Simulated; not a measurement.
# Timings for SnCl: PBE and r²SCAN

The system is a crystal of composition SnCl. A run at the r²SCAN level (4 atoms, 12×12×4 k mesh) took 8.6 s, on 1 thread of an Intel Xeon 6975P-C (Granite Rapids). Every run below took under a minute.

Starting cell: 4 atoms, space group P-3m1, edges of 4.000, 4.000 and 7.800 Å, angles of 90°, 90° and 120°, 27.02 Å³ per atom. Relaxation of cell and atoms, run with an electronic-structure code. Settings: plane waves to 420 eV with PAW; a 6×6×3 k mesh; no spin polarisation. PBE took 21 s on 1 thread of an Intel Xeon 6975P-C (Granite Rapids). Result: relaxed volume 25.04 Å³/atom, no gap.

Another cell: 4 atoms, space group P6_3/mmc, edges of 3.474, 3.474 and 9.607 Å, angles of 90°, 90° and 120°, 25.10 Å³ per atom. Single point with forces and stress, run with an electronic-structure code. Settings: plane waves to 500 eV with PAW; a 12×12×4 k mesh; no spin polarisation. r²SCAN took 8.6 s on 1 thread of an Intel Xeon 6975P-C (Granite Rapids). Result: no gap, pressure −1.0 GPa.

The r²SCAN run was launched with `dft run input.yaml --threads 1 --pin off --max-ram 2560MiB --backend cpu --events-out ev --progress --plain --runs-dir out`.

Each time is the wall time of a single run on a host shared with other jobs, which makes it rough. The program was a development build of December 2026, and later builds may differ in speed. Results belong to these settings; their convergence is not shown here.
